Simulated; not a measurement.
TiNH4OF3: results and run times by method

TiNH4OF3 has 10 atoms, and is taken here as neutral and with spin multiplicity 1. A geometry optimisation at the B3LYP/def2-SVP level (121 basis functions) took 50 s, on 4 threads of an AMD EPYC 7B13 (Zen 3).

Neighbour distances at the start: Ti–F 1.74 to 1.81 Å, Ti–N 1.86 Å, O–H 0.97 to 0.99 Å, N–H 1.02 to 1.03 Å. No bond of normal length joins TiNH2F3 and H2O, which come within 2.12 Å. Geometry optimisation, run with an electronic-structure code. Settings: def2-SVP (121 functions). B3LYP took 50 s on 4 threads of an AMD EPYC 7B13 (Zen 3). Result: energy −1281.22012 hartree, dipole 3.54 D.

Neighbour distances at the start: Ti–F 1.72 to 1.73 Å, Ti–N 1.99 Å, O–H 0.95 to 0.97 Å, N–H 1.01 Å. No bond of normal length joins TiNH2F3 and H2O, which come within 2.26 Å. Geometry optimisation, computed with an electronic-structure code. Settings: def2-SVP (121 functions). HF took 1.8 min on 2 threads of an Arm Neoverse V1. Result: energy −1278.14824 hartree, dipole 4.78 D.

The B3LYP run was launched with:
    dft run input.yaml --threads 4 --pin off --max-ram 5120MiB --backend cpu --events-out ev --progress --plain --runs-dir out

Each time is the wall time of a single run on a shared host, where other jobs can slow it. The times of the program are those of a development build of December 2026. Unless noted, its times include a search for a lower state from other starts. Results belong to these settings; their convergence is not shown here.
